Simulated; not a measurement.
# The cost of calculations on HfAg2S3

The system is a crystal of composition HfAg2S3. A run at the r²SCAN level (6 atoms, 12×12×4 k mesh) needed 17 s, on 1 thread of an AMD EPYC 9R45 (Zen 5). Every run below took under a minute.

Cell: 6 atoms, space group P-3m1, edges of 3.698, 3.698 and 10.487 Å, angles of 90°, 90° and 120°, 20.70 Å³ per atom. Single points with forces and stress, computed with an electronic-structure code. Settings: a 12×12×4 k mesh; no spin polarisation. Hardware for each run: 1 thread of an AMD EPYC 9R45 (Zen 5).

| Method | Basis | Gap (eV) | Pressure (GPa) | Largest force (eV/Å) | Wall time | Notes |
| --- | --- | --- | --- | --- | --- | --- |
| PBE | PAW, 420 eV | none | 0.0 | 0.002 | 47 s | also bands on a path, DOS, Bader charges, populations and fields on a grid |
| r²SCAN | PAW, 500 eV | none | −1.3 | 0.130 | 17 s |  |

No ratio is drawn from the two times, since the runs differ in settings.

The r²SCAN run was launched with `dft run input.yaml --threads 1 --pin off --max-ram 2560MiB --backend cpu --events-out ev --progress --plain --runs-dir out`.

Times are wall-clock times, each measured once on a shared host, where other jobs can slow it. The program was a development build of December 2026, and later builds may differ in speed. The results hold for the settings shown, and need not be converged.
